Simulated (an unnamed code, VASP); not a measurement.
# The cost of calculations on ZrTiS6

The system is a crystal of composition ZrTiS6. A relaxation of cell and atoms at the r²SCAN+rVV10 level (8 atoms, 6×6×4 k mesh) finished in 2.2 min in the unnamed code, on 4 threads of an Arm Neoverse V1.

Starting cell: 8 atoms, space group P4/mmm, edges of 3.724, 3.724 and 8.901 Å, angles of 90°, 15.43 Å³ per atom. Relaxation of cell and atoms, computed with the unnamed code. Settings: plane waves to 500 eV with PAW; a 6×6×4 k mesh; no spin polarisation. r²SCAN+rVV10 took 2.2 min on 4 threads of an Arm Neoverse V1. Result: relaxed volume 17.67 Å³/atom, no gap.

The cell is the same as at the start above. Single point with forces and stress, computed with VASP 6.6.1. Settings: plane waves to 500 eV with PAW (S, Ti_sv, Zr_sv); a 6×6×2 k mesh; no spin polarisation; PBEsol. Result: no gap, pressure 0.1 GPa.

The r²SCAN+rVV10 run was launched with `dft run input.yaml --threads 4 --pin off --max-ram 4608MiB --backend cpu --events-out ev --progress --plain --runs-dir out`.

Times are wall-clock times, each measured once on a host shared with other jobs, which makes it rough. The times of the unnamed code are those of a development build of December 2026. Results belong to these settings; their convergence is not shown here.
